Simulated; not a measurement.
NiO2: results and run times by method

NiO2 has 3 atoms, and is taken here with a charge of −1 and with spin multiplicity 2. A run at the PBE0-D4/def2-SVPD level (80 basis functions) needed 46 s, on 4 threads of an Intel Xeon at 2.5 GHz (Skylake/Cascade Lake). Every run below took under five minutes.

Neighbour distances: Ni–O 1.86 Å, O–O 1.44 Å. Single points, computed with an electronic-structure code. Settings: unrestricted. Hardware for each run: 4 threads of an Intel Xeon at 2.5 GHz (Skylake/Cascade Lake).

Method     Basis                     Energy (hartree)  Wall time  Notes
LDA        def2-TZVPPD               −1655.07440       46 s
PBE-D4     def2-TZVPPD               −1658.40016       50 s
r²SCAN-D4  def2-TZVPPD               −1658.68386       2.2 min
B3LYP-D4   def2-TZVPPD               −1658.80216       95 s
PBE0-D4    def2-SVPD (80 functions)  −1657.96355       46 s
ωB97M-V    def2-TZVPPD               −1658.62230       3.6 min
B2PLYP     def2-TZVPPD               −1658.46878       66 s       7 frozen orbitals

No ratio to PBE-D4/def2-TZVPPD is drawn for the higher levels, because of different settings or searches for a lower state. ⟨S²⟩ of the unrestricted determinant reaches 1.73, against 0.75 for a pure spin state.

The PBE0-D4/def2-SVPD run was launched with:
    dft run input.yaml --threads 4 --pin off --max-ram 10240MiB --backend cpu --events-out ev --progress --plain --runs-dir out

Times are wall-clock times, each measured once on a shared host, where other jobs can slow it. The program was a development build of December 2026, and later builds may differ in speed. Unless noted, its times include a search for a lower state from other starts. Results belong to these settings; their convergence is not shown here.
